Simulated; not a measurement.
# Timings for AlSiN2H6F: PBE, CCSD(T) and more

AlSiN2H6F (SMILES [NH2][Al]([F])[NH][SiH3]) has 11 atoms, and is taken here as neutral and with spin multiplicity 1. A run at the CCSD(T)/def2-TZVPP level (261 basis functions) took 2.3 min, on 4 threads of an Arm Neoverse V2. Every run below took under five minutes.

Neighbour distances include: Al–F 1.65 Å, Si–N 1.72 Å, Al–N 1.75 to 1.77 Å, Si–H 1.49 Å. Single points, run with an electronic-structure code. Hardware for each run: 4 threads of an Arm Neoverse V2.

| Method | Basis | Energy (hartree) | Correlation energy (hartree) | HOMO–LUMO gap (eV) | Dipole (D) | Wall time | Notes |
| --- | --- | --- | --- | --- | --- | --- | --- |
| PBE-D4 | def2-TZVPP (261 functions) | −744.65389 | – | 4.81 | 1.05 | 2.2 s | also forces |
| r²SCAN-D4 | def2-TZVPP (261 functions) | −745.02220 | – | 5.58 | 1.04 | 4.3 s | also forces |
| B3LYP-D4 | def2-TZVPP (261 functions) | −745.23974 | – | 6.51 | 1.09 | 4.0 s | also forces |
| PBE0-D4 | def2-TZVPP (261 functions) | −744.71551 | – | 7.04 | – | 2.7 s |  |
| ωB97X-V | def2-TZVPP (261 functions) | −745.02021 | – | 11.40 | – | 7.0 s |  |
| B2PLYP | def2-TZVPP (261 functions) | −744.80391 | – | – | – | 4.7 s | 13 frozen orbitals |
| MP2 | def2-QZVPP (491 functions) | −743.96758 | −0.94923 | – | – | 17 s | 13 frozen orbitals |
| CCSD(T) | def2-TZVPP (261 functions) | −743.93535 | −0.94477 | – | – | 2.3 min | 13 frozen orbitals |

On like hardware and at like settings, r²SCAN-D4/def2-TZVPP took about 2.0 times as long as PBE-D4/def2-TZVPP, and B3LYP-D4/def2-TZVPP about 1.8 times. No ratio to PBE-D4/def2-TZVPP is drawn for the other higher levels, since the runs differ in settings.

The CCSD(T)/def2-TZVPP run was launched with `dft run in.yaml --threads 4 --pin off --events-out ev --progress --plain --max-ram 10444MiB`.

Each time is the wall time of a single run on a host shared with other jobs, which makes it rough. The program was a development build of December 2026, and later builds may differ in speed. Unless noted, its times include a search for a lower state from other starts. Results belong to these settings; their convergence is not shown here.
